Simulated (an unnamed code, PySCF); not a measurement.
# C6H8NP: results and run times by method

C6H8NP (SMILES CPc1ccncc1) has 16 atoms, and is taken here as neutral and with spin multiplicity 1.

Neighbour distances include: C–P 1.83 to 1.86 Å, C–N 1.32 Å, C–C 1.38 to 1.39 Å, P–H 1.40 Å. Single points, run with the unnamed code. Each run used 4 threads of an Arm Neoverse V2.

| Method | Basis | Energy (hartree) | Wall time | Notes |
| --- | --- | --- | --- | --- |
| r²SCAN-D4 | def2-SVP (156 functions) | −629.03472 | 2.1 s | no search from other starts |
| HF | STO-3G (52 functions) | −619.72640 | 0.20 s |  |

No cost ratio is given, since the runs differ in settings.

Another geometry was used too. Neighbour distances include: C–P 1.83 to 1.85 Å, C–N 1.32 Å, C–C 1.38 to 1.39 Å, P–H 1.40 Å. TDDFT calculation with polarisability and fields on a grid, computed with PySCF 2.14.0 (with in-house routines). Settings: def2-SVPD (228 functions); density fitting; PBE0 (6 singlets and 2 triplets). Result: lowest singlet excitation 4.70 eV, HOMO–LUMO gap 5.99 eV.

The r²SCAN-D4/def2-SVP run was launched with `dft run input.yaml --threads 4 --pin off --max-ram 7830MiB --events-out events.jsonl --progress --plain --runs-dir runs`.

Times are wall-clock times, each measured once on a shared host, where other jobs can slow it. The times of the unnamed code are those of a development build of December 2026. Unless noted, its times include a search for a lower state from other starts. Results belong to these settings; their convergence is not shown here.
